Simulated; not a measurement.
# The cost of calculations on CH3FOSe

CH3FOSe (SMILES OC(F)[SeH]) has 7 atoms, and is taken here as neutral and with spin multiplicity 1. A run at the CCSD(T)/def2-TZVPP level (183 basis functions) finished in 5.4 min, on 2 threads of an AMD EPYC 7571.

Neighbour distances include: C–Se 1.98 Å, C–F 1.37 Å, C–O 1.36 Å, Se–H 1.47 Å. Single points, run with an electronic-structure code. Each run used 2 threads of an AMD EPYC 7571.

| Method | Basis | Energy (hartree) | Correlation energy (hartree) | HOMO–LUMO gap (eV) | Dipole (D) | Wall time | Notes |
| --- | --- | --- | --- | --- | --- | --- | --- |
| LDA | def2-TZVPP (183 functions) | −2611.66643 | – | 4.59 | – | 4.3 s |  |
| revPBE-D4 | def2-TZVPP (183 functions) | −2616.36477 | – | 4.66 | – | 7.5 s |  |
| B97M-V | def2-TZVPP (183 functions) | −2616.11710 | – | 5.22 | – | 29 s |  |
| r²SCAN-D4 | def2-TZVPP (183 functions) | −2616.50697 | – | 5.16 | 0.30 | 15 s | also forces |
| CAM-B3LYP-D4 | def2-TZVPP (183 functions) | −2616.67782 | – | 9.12 | – | 12 s |  |
| HSE06-D4 | def2-TZVPP (183 functions) | −2616.10952 | – | 5.97 | – | 12 s |  |
| PBE0-D4 | def2-TZVPP (183 functions) | −2616.11611 | – | 6.75 | – | 12 s |  |
| B2PLYP | def2-TZVPP (183 functions) | −2616.10094 | – | – | – | 19 s | 12 frozen orbitals |
| MP2 | def2-QZVPP (350 functions) | −2615.18777 | −1.29116 | – | – | 69 s | 12 frozen orbitals |
| RPA@PBE | def2-TZVPP (183 functions) | −2615.20701 | −1.42456 | – | – | 14 s | 12 frozen orbitals |
| CCSD(T) | def2-TZVPP (183 functions) | −2614.82199 | −0.98237 | – | – | 5.4 min | 12 frozen orbitals |

On like hardware and at like settings, B2PLYP/def2-TZVPP took about 4.3 times as long as LDA/def2-TZVPP, RPA@PBE/def2-TZVPP about 3.2 times and CCSD(T)/def2-TZVPP about 75 times. No ratio to LDA/def2-TZVPP is drawn for r²SCAN-D4/def2-TZVPP or MP2/def2-QZVPP, since the runs differ in settings.

The CCSD(T)/def2-TZVPP run was launched with `dft run in.yaml --threads 2 --pin off --events-out ev --progress --plain --max-ram 4352MiB`.

Each time is the wall time of a single run on a host shared with other jobs, which makes it rough. The times of the program are those of a development build of December 2026. Unless noted, its times include a search for a lower state from other starts. Results belong to these settings; their convergence is not shown here.
